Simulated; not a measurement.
# What PBE and CCSD(T) cost for CH3Al2O

CH3Al2O has 7 atoms, and is taken here with a charge of −1 and with spin multiplicity 1. A run at the CCSD(T)/def2-TZVPPD level (224 basis functions) took 4.9 min, on 2 threads of an Arm Neoverse V2. Every run below took under ten minutes.

Neighbour distances include: Al–Al 2.61 Å, Al–C 2.02 Å, C–O 1.44 Å, O–H 0.97 Å. Single points, run with an electronic-structure code. Settings: def2-TZVPPD (224 functions). Hardware for each run: 2 threads of an Arm Neoverse V2.

| Method | Energy (hartree) | Correlation energy (hartree) | HOMO–LUMO gap (eV) | Wall time | Notes |
| --- | --- | --- | --- | --- | --- |
| PBE-D4 | −599.61241 | – | – | 8.0 s |  |
| r²SCAN-D4 | −599.88035 | – | – | 13 s |  |
| B3LYP-D4 | −600.05975 | – | – | 8.5 s |  |
| PBE0-D4 | −599.65117 | – | 1.21 | 9.5 s |  |
| ωB97M-V | −599.92079 | – | – | 42 s |  |
| CCSD(T) | −598.91510 | −0.62788 | – | 4.9 min | 12 frozen orbitals |

At the same numerical settings on the same kind of machine, r²SCAN-D4 took about 1.6 times as long as PBE-D4, ωB97M-V about 5.2 times and CCSD(T) about 37 times. The highest filled level lies above zero in at least one run, where the extra charge is then held only by the finite basis.

The CCSD(T) run was launched with `dft run in.yaml --threads 2 --pin off --events-out ev --progress --plain --max-ram 4352MiB`.

Times are wall-clock times, each measured once on a host shared with other jobs, which makes it rough. The times of the program are those of a development build of December 2026. Unless noted, its times include a search for a lower state from other starts. The results hold for the settings shown, and need not be converged.
